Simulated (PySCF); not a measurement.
# How long does PBE0 take for C5H10O?

C5H10O (SMILES CC1CCCO1) has 16 atoms, and is taken here as neutral and with spin multiplicity 1. An NMR calculation at the PBE0/pcSseg-1 level (152 basis functions) finished in 12 s in PySCF, on 1 thread of an Arm Neoverse V2. Every run below took under a minute.

Neighbour distances: C–O 1.41 to 1.43 Å, C–C 1.53 to 1.54 Å, C–H 1.09 to 1.10 Å. NMR calculations, run with PySCF 2.14.0 (with in-house routines). Settings: density fitting. Each run used 1 thread of an Arm Neoverse V2.
- B97-D (6-311+G(2d,p), 222 functions): 31 s; mean C shielding 135.0 ppm, mean H shielding 29.72 ppm, HOMO–LUMO gap 5.41 eV
- LC-ωPBE (3-21G, 74 functions; continuum solvent, chloroform; also field gradients): 6.5 s; mean C shielding 172.3 ppm, mean H shielding 30.88 ppm, HOMO–LUMO gap 15.08 eV
- PBE0 (pcSseg-1, 152 functions; also field gradients): 12 s; mean C shielding 138.3 ppm, mean H shielding 29.45 ppm, HOMO–LUMO gap 8.44 eV

No ratio to B97-D/6-311+G(2d,p) is drawn for LC-ωPBE/3-21G or PBE0/pcSseg-1, since the runs differ in settings.

Each time is the wall time of a single run on a shared host, where other jobs can slow it. Results belong to these settings; their convergence is not shown here.
